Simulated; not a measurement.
# How long does PBE0 take for C2H7OSi?

C2H7OSi (SMILES C[Si+](C)O) has 11 atoms, and is taken here with a charge of +1 and with spin multiplicity 3, which need not be its ground state. A run at the PBE0/def2-TZVPD level (220 basis functions) finished in 16 s, on 2 threads of an Arm Neoverse V1.

Neighbour distances: Si–O 1.62 Å, Si–C 1.83 to 1.84 Å, O–H 0.98 Å, C–H 1.11 Å. Single point, run with an electronic-structure code. Settings: def2-TZVPD (220 functions); unrestricted. PBE0 took 16 s on 2 threads of an Arm Neoverse V1. Result: energy −444.49312 hartree.

Another geometry was used too. Neighbour distances: Si–O 1.58 Å, Si–C 1.87 Å, O–H 0.96 Å, C–H 1.09 Å. Single point, run with an electronic-structure code. Settings: def2-SVP (95 functions); unrestricted; no search from other starts. r²SCAN-D4 took 3.3 s on 2 threads of an Arm Neoverse V1. Result: energy −444.40342 hartree.

The PBE0/def2-TZVPD run was launched with `dft run input.yaml --threads 2 --pin off --max-ram 4350MiB --events-out events.jsonl --progress --plain --runs-dir runs`.

Each time is the wall time of a single run on a host shared with other jobs, which makes it rough. The program was a development build of December 2026, and later builds may differ in speed. Unless noted, its times include a search for a lower state from other starts. Results belong to these settings; their convergence is not shown here.
